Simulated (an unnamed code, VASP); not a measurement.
# The cost of calculations on CaCdTe2

The system is a crystal of composition CaCdTe2. A run at the HSE06 level (4 atoms, 6×6×2 k mesh) needed 15 min in VASP, with 4 MPI ranks on an AMD EPYC 9R14 (Zen 4).

Cell: 4 atoms, space group P3m1, edges of 4.804, 4.804 and 7.952 Å, angles of 90°, 90° and 120°, 39.74 Å³ per atom. Single point with forces and stress, computed with VASP 6.6.1. Settings: plane waves to 400 eV with PAW (Ca_sv, Cd, Te); a 6×6×2 k mesh; no spin polarisation. HSE06 took 15 min with 4 MPI ranks on an AMD EPYC 9R14 (Zen 4). Result: gap 1.91 eV, pressure 0.0 GPa, largest force 0.025 eV/Å.

The time of HSE06 includes a first step with PBE, which took 12 s.

The cell is the same as above. Single point with forces, stress and fields on a grid, run with the unnamed code. Settings: plane waves to 420 eV with PAW; a 6×6×2 k mesh; no spin polarisation; PBEsol. Result: gap 1.09 eV, pressure −1.0 GPa, largest force 0.051 eV/Å.

Each step of the HSE06 run was launched with `mpirun -np 4 vasp_std > vasp.out`.

Each time is the wall time of a single run on a host shared with other jobs, which makes it rough. The unnamed code was a development build of December 2026. Gaps are read on the k mesh, which can miss the band edges. Results belong to these settings; their convergence is not shown here.
